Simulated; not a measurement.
# How long does HSE06 take for Mo31GaS63?

The system is a supercell of composition Mo31GaS63. A run at the HSE06 level (95 atoms, 1×1×1 shifted k mesh) took 2.3 min, on one NVIDIA H100 GPU and 4 threads of an AMD EPYC 7R13 (Zen 3), building on an earlier run.

Cell: 95 atoms, edges of 12.489, 12.489 and 12.083 Å, angles of 90°, 90° and 120°, 17.18 Å³ per atom. Single points with forces, run with an electronic-structure code. Settings: spin-polarised; total moment held. Each run used one NVIDIA H100 GPU and 4 threads of an AMD EPYC 7R13 (Zen 3).
- PBE (plane waves to 420 eV with PAW (an earlier set); 2×2×2 shifted mesh; started from an earlier run; also populations, field gradients and analysis of states): 39 s; gap 0.07 eV, largest force 0.121 eV/Å, net moment 1.00 μB
- r²SCAN (plane waves to 500 eV with PAW (an earlier set); 1×1×1 shifted mesh): 7.2 s; gap 0.33 eV, largest force 0.277 eV/Å, net moment 1.00 μB
- HSE06 (plane waves to 420 eV with PAW (an earlier set); 1×1×1 shifted mesh; started from an earlier run; also populations, field gradients and analysis of states): 2.3 min; largest force 0.596 eV/Å

No ratio to PBE is drawn for r²SCAN or HSE06, since the runs differ in settings. At one k point in this cell, the results of HSE06 may be off.

Each time is the wall time of a single run on a host shared with other jobs, which makes it rough. Other jobs may have used the GPU too. The program was a development build of December 2026, and later builds may differ in speed. With spin, its times can include a search for a lower state. Gaps lie between the cell's highest filled and lowest empty level on the k mesh. The results hold for the settings shown, and need not be converged.
